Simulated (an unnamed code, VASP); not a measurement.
# The cost of calculations on SnGe2O3

The system is a crystal of composition SnGe2O3. A relaxation of cell and atoms at the r²SCAN+rVV10 level (6 atoms, 8×8×8 k mesh) took 7.9 min in the unnamed code, on 2 threads of an Intel Xeon Platinum 8488C (Sapphire Rapids).

Starting cell: 6 atoms, space group Immm, edges of 6.483 Å, angles of 151.8°, 139° and 50.5°, 14.00 Å³ per atom. Relaxation of cell and atoms, run with the unnamed code. Settings: plane waves to 500 eV with PAW; an 8×8×8 k mesh; no spin polarisation. r²SCAN+rVV10 took 7.9 min on 2 threads of an Intel Xeon Platinum 8488C (Sapphire Rapids). Result: relaxed volume 18.41 Å³/atom, no gap.

The cell is the same as at the start above. Single point with forces and stress, run with VASP 6.6.1. Settings: plane waves to 520 eV with PAW (Ge_d, O, Sn_d); an 8×8×8 k mesh; no spin polarisation; PBEsol with 1 MPI rank on an Intel Xeon Platinum 8488C (Sapphire Rapids). Result: no gap, pressure 0.1 GPa, largest force 0.037 eV/Å.

The r²SCAN+rVV10 run was launched with `dft run input.yaml --threads 2 --pin off --max-ram 2211MiB --backend cpu --events-out ev --progress --plain --runs-dir out`.

Each time is the wall time of a single run on a host shared with other jobs, which makes it rough. The times of the unnamed code are those of a development build of December 2026. The results hold for the settings shown, and need not be converged.
